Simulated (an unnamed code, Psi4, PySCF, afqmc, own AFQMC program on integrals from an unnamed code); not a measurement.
# HO2: results and run times by method

HO2 has 3 atoms, and is taken here with a charge of +1 and with spin multiplicity 1. A run at the CCSD(T)/def2-TZVPPD level (97 basis functions) finished in 7.5 s in the unnamed code, on 1 thread of an Arm Neoverse V1.

Neighbour distances: O–O 1.31 Å, O–H 0.97 Å. Single points, run with the unnamed code.

| Method | Basis | Energy (hartree) | Correlation energy (hartree) | HOMO–LUMO gap (eV) | Wall time | Hardware | Notes |
| --- | --- | --- | --- | --- | --- | --- | --- |
| BLYP | def2-TZVPPD (97 functions) | −150.52870 | – | 0.15 | 4.5 s | 1 thread, Arm Neoverse V1 |  |
| PBE | def2-TZVPPD (97 functions) | −150.38899 | – | 0.03 | 4.2 s | 1 thread, Arm Neoverse V1 |  |
| r²SCAN | def2-TZVPPD (97 functions) | −150.45149 | – | 0.65 | 6.6 s | 1 thread, Arm Neoverse V1 |  |
| HF | def2-TZVPPD (97 functions) | −149.77835 | – | 15.27 | 1.6 s | 1 thread, Arm Neoverse V1 |  |
| HSE06 | def2-TZVPPD (97 functions) | −150.35723 | – | 2.92 | 3.0 s | 1 thread, Arm Neoverse V1 |  |
| PBE0 | def2-TZVPPD (97 functions) | −150.36320 | – | 3.74 | 2.9 s | 1 thread, Arm Neoverse V1 |  |
| ωB97M-V | def2-TZVPPD (97 functions) | −150.48537 | – | 9.09 | 18 s | 1 thread, Arm Neoverse V1 |  |
| PBE-QIDH | def2-TZVPPD (97 functions) | −150.33920 | – | – | 3.9 s | 1 thread, Arm Neoverse V1 | 2 frozen orbitals |
| MP2 | def2-TZVPPD (97 functions) | −150.26199 | −0.48364 | – | 3.3 s | 1 thread, Arm Neoverse V1 | 2 frozen orbitals |
| RPA@PBE | def2-TZVPPD (97 functions) | −150.50138 | −0.75430 | – | 10 s | 1 thread, Arm Neoverse V1 | 2 frozen orbitals |
| CCSD(T) | def2-TZVPPD (97 functions) | −150.29280 | −0.51445 | – | 7.5 s | 1 thread, Arm Neoverse V1 | 2 frozen orbitals |
| CCSDT | STO-3G (11 functions) | −147.99385 | −0.18460 | – | 0.24 s | 1 thread, Arm Neoverse V2 | 2 frozen orbitals |
| CCSDT(Q) | STO-3G (11 functions) | −147.99468 | −0.18544 | – | 0.36 s | 1 thread, Arm Neoverse V2 | 2 frozen orbitals |
| CCSDTQ | STO-3G (11 functions) | −147.99494 | −0.18570 | – | 3.3 s | 1 thread, Arm Neoverse V2 | 2 frozen orbitals |
| full CI | STO-3G (11 functions) | −147.99504 | – | – | 0.30 s | 1 thread, Arm Neoverse V2 | 2 frozen orbitals |

At the same numerical settings on the same kind of machine, PBE-QIDH/def2-TZVPPD took about 1.3 times as long as HSE06/def2-TZVPPD. No ratio to HSE06/def2-TZVPPD is drawn for the other higher levels, because of different hardware or settings or searches for a lower state. MP2/def2-TZVPPD gives 94 % of the correlation energy of CCSD(T)/def2-TZVPPD.

The geometry is the same as above. Single points, computed with Psi4 1.11. Settings: def2-TZVPPD (97 functions). Hardware for each run: 1 thread of an Intel Xeon at 2.5 GHz (Skylake/Cascade Lake).

| Method | Energy (hartree) | Correlation energy (hartree) | HOMO–LUMO gap (eV) | Notes |
| --- | --- | --- | --- | --- |
| revPBE | −150.50163 | – | 0.09 | also forces |
| r²SCAN | −150.45148 | – | 0.65 | also forces |
| HF | −149.77835 | – | 15.27 | also forces |
| HSE06 | −150.37691 | – | 2.92 | also forces |
| DSD-PBEP86 | −150.31639 | – | – | 2 frozen orbitals; density fitting for correlation |
| MP2 | −150.26199 | −0.48364 | – | 2 frozen orbitals |
| MP3 | −150.24583 | −0.46748 | – | 2 frozen orbitals |
| CCSD(T) | −150.29280 | −0.51445 | – | 2 frozen orbitals |

MP2 gives 94 % of the correlation energy of CCSD(T).

Neighbour distances: O–O 1.31 Å, O–H 0.97 Å. Single point, computed with afqmc (an in-house AFQMC program). Settings: cc-pVDZ (33 functions); unrestricted; 12 correlated electrons; integrals made beforehand. AFQMC/CISD (phaseless, with the CISD trial state; statistical error 1.01 millihartree) result: energy −150.14631 hartree.

Neighbour distances: O–O 1.31 Å, O–H 0.97 Å. Single points, run with PySCF 2.14.0. Settings: def2-TZVPPD (97 functions). Hardware for each run: 1 thread of an Arm Neoverse N1.

| Method | Energy (hartree) | Correlation energy (hartree) | HOMO–LUMO gap (eV) | Notes |
| --- | --- | --- | --- | --- |
| PBE | −150.38899 | – | 0.03 |  |
| r²SCAN | −150.45149 | – | 0.65 |  |
| PBE0 | −150.36320 | – | 3.74 |  |
| B2PLYP | −150.43946 | – | – | 2 frozen orbitals |
| CCSD(T) | −150.29280 | −0.51445 | – | 2 frozen orbitals |

The CCSD(T)/def2-TZVPPD (unnamed code) run was launched with `dft run run.yaml --threads 1 --pin off --max-ram 3480MiB --events-out events.jsonl --progress --plain --runs-dir runs`.

Each time is the wall time of a single run on a shared host, where other jobs can slow it. The times of the unnamed code are those of a development build of December 2026. Unless noted, its times include a search for a lower state from other starts. Results belong to these settings; their convergence is not shown here.
